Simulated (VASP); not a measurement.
# Lu2AlGeSi: results and run times by method

The system is a supercell of composition Lu2AlGeSi. A run at the r²SCAN level (5 atoms, 5×4×4 shifted k mesh) finished in 11 min in VASP, with 1 MPI rank on an Intel Xeon Platinum 8259CL (Cascade Lake).

Cell: 5 atoms, edges of 4.064, 5.540 and 5.674 Å, angles of 76.1°, 109.1° and 69.8°, 20.81 Å³ per atom. Single point with forces and stress, run with VASP 6.6.1. Settings: plane waves to 520 eV with PAW (Al, Ge_d, Lu, Si); a 4×3×3 k mesh; no spin polarisation. PBE took 2.7 min with 1 MPI rank on an AMD EPYC (Zen 3). Result: no gap, pressure −0.7 GPa, largest force 2.298 eV/Å.

The forces show that the atoms are well away from equilibrium.

Another structure of this composition: 5 atoms, edges of 3.933, 5.533 and 5.342 Å, angles of 77.9°, 109.6° and 70.6°, 19.27 Å³ per atom. Single point with forces, stress and fields on a grid, run with VASP 6.6.1. Settings: plane waves to 580 eV with PAW (Al, Ge_d, Lu, Si); a 5×4×4 shifted k mesh; no spin polarisation. r²SCAN took 11 min with 1 MPI rank on an Intel Xeon Platinum 8259CL (Cascade Lake). Result: no gap, pressure 7.1 GPa, largest force 5.288 eV/Å.

The forces show that the atoms are well away from equilibrium. The time of r²SCAN includes a first step with PBE, which took 3.9 min.

Each step of the r²SCAN run was launched with `mpirun -np 1 vasp_std > vasp.out`.

Times are wall-clock times, each measured once on a host shared with other jobs, which makes it rough. The 4×3×3 mesh is coarse, and a denser one would cost more. The results hold for the settings shown, and need not be converged.
